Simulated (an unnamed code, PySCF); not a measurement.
# TiSiH3OCl3: results and run times by method

TiSiH3OCl3 (SMILES [SiH3][O][Ti]([Cl])([Cl])[Cl]) has 9 atoms, and is taken here as neutral and with spin multiplicity 1. A run at the CCSD(T)/def2-SVP level (132 basis functions) needed 20 s in the unnamed code, on 4 threads of an Arm Neoverse V2.

Neighbour distances: Ti–Cl 2.18 Å, Ti–O 1.74 Å, Si–O 1.66 Å, Si–H 1.48 Å. Single points, computed with the unnamed code. Each one ran with 4 threads of an Arm Neoverse V2.

| Method | Basis | Energy (hartree) | Correlation energy (hartree) | HOMO–LUMO gap (eV) | Dipole (D) | Wall time | Notes |
| --- | --- | --- | --- | --- | --- | --- | --- |
| LDA | def2-TZVPP (305 functions) | −2588.80307 | – | 3.84 | – | 2.9 s |  |
| revPBE-D4 | def2-TZVPP (305 functions) | −2596.58297 | – | 3.92 | – | 4.8 s |  |
| B97M-V | def2-TZVPP (305 functions) | −2596.33148 | – | 4.35 | – | 22 s |  |
| r²SCAN-D4 | def2-TZVPP (305 functions) | −2596.82480 | – | 4.28 | 2.43 | 12 s | also forces |
| HSE06-D4 | def2-TZVPP (305 functions) | −2596.09042 | – | 5.32 | – | 11 s |  |
| PBE0-D4 | def2-TZVPP (305 functions) | −2596.13196 | – | 6.10 | – | 11 s |  |
| r²SCAN0-D4 | def2-TZVPP (305 functions) | −2596.75293 | – | 6.37 | – | 17 s |  |
| PBE-QIDH | def2-TZVPP (305 functions) | −2595.66747 | – | – | – | 15 s | 26 frozen orbitals |
| MP2 | def2-TZVPP (305 functions) | −2594.19957 | −1.36368 | – | – | 9.5 s | 26 frozen orbitals |
| RPA@PBE | def2-TZVPP (305 functions) | −2594.89757 | −2.19993 | – | – | 13 s | 26 frozen orbitals |
| CCSD(T) | def2-SVP (132 functions) | −2593.11690 | −1.08623 | – | – | 20 s | 26 frozen orbitals |

With matching settings and hardware, PBE-QIDH/def2-TZVPP took about 5.2 times as long as LDA/def2-TZVPP, MP2/def2-TZVPP about 3.3 times and RPA@PBE/def2-TZVPP about 4.3 times. No ratio to LDA/def2-TZVPP is drawn for r²SCAN-D4/def2-TZVPP or CCSD(T)/def2-SVP, since the runs differ in settings.

Neighbour distances: Ti–Cl 2.18 Å, Ti–O 1.74 Å, Si–O 1.66 Å, Si–H 1.48 Å. Single points, run with PySCF 2.14.0. Settings: density fitting. Each run used 2 threads of an AMD EPYC 9R45 (Zen 5).

| Method | Basis | Energy (hartree) | Correlation energy (hartree) | HOMO–LUMO gap (eV) | Dipole (D) | Notes |
| --- | --- | --- | --- | --- | --- | --- |
| PBE-D4 | def2-TZVPP (305 functions) | −2595.99494 | – | 3.90 | 2.43 |  |
| r²SCAN-D4 | def2-TZVPP (305 functions) | −2596.82513 | – | 4.27 | 2.43 |  |
| PBE0-D4 | def2-TZVPP (305 functions) | −2596.13198 | – | 6.10 | 2.43 |  |
| B2PLYP | def2-TZVPP (305 functions) | −2596.27490 | – | – | – | 26 frozen orbitals |
| MP2 | def2-TZVPP (305 functions) | −2594.19924 | −1.36350 | – | – | 26 frozen orbitals |
| CCSD(T) | def2-SVP (132 functions) | −2593.11820 | −1.08767 | – | – | 26 frozen orbitals |

The CCSD(T)/def2-SVP (unnamed code) run was launched with `dft run in.yaml --threads 4 --pin off --events-out ev --progress --plain --max-ram 11315MiB`.

Times are wall-clock times, each measured once on a host shared with other jobs, which makes it rough. The times of the unnamed code are those of a development build of December 2026. Unless noted, its times include a search for a lower state from other starts. The results hold for the settings shown, and need not be converged.
